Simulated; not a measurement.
# Timings for AlSnH4F: PBE, CCSD(T) and more

AlSnH4F has 7 atoms, and is taken here as neutral and with spin multiplicity 1. A run at the CCSD(T)/def2-TZVPP level (179 basis functions) finished in 68 s, on 2 threads of an Arm Neoverse V1. Every run below took under five minutes.

Neighbour distances: Al–Sn 2.66 Å, Sn–F 1.93 Å, Sn–H 1.73 to 2.11 Å, Al–H 1.57 to 1.71 Å. Single points, run with an electronic-structure code. Settings: def2-TZVPP (179 functions); core potential. Each one ran with 2 threads of an Arm Neoverse V1.
- PBE-D4: 1.9 s; energy −558.79559 hartree
- r²SCAN-D4: 4.8 s; energy −559.04493 hartree
- B3LYP-D4: 2.5 s; energy −559.14538 hartree
- PBE0-D4: 2.8 s; energy −558.82561 hartree, HOMO–LUMO gap 5.03 eV
- ωB97M-V: 9.5 s; energy −558.92659 hartree
- CCSD(T) (10 frozen orbitals): 68 s; energy −557.79626 hartree, correlation energy −0.71090 hartree

At the same numerical settings on the same kind of machine, r²SCAN-D4 took about 2.4 times as long as PBE-D4, ωB97M-V about 4.9 times and CCSD(T) about 35 times.

The CCSD(T) run was launched with `dft run in.yaml --threads 2 --pin off --events-out ev --progress --plain --max-ram 4352MiB`.

Times are wall-clock times, each measured once on a shared host, where other jobs can slow it. The program was a development build of December 2026, and later builds may differ in speed. Unless noted, its times include a search for a lower state from other starts. Results belong to these settings; their convergence is not shown here.
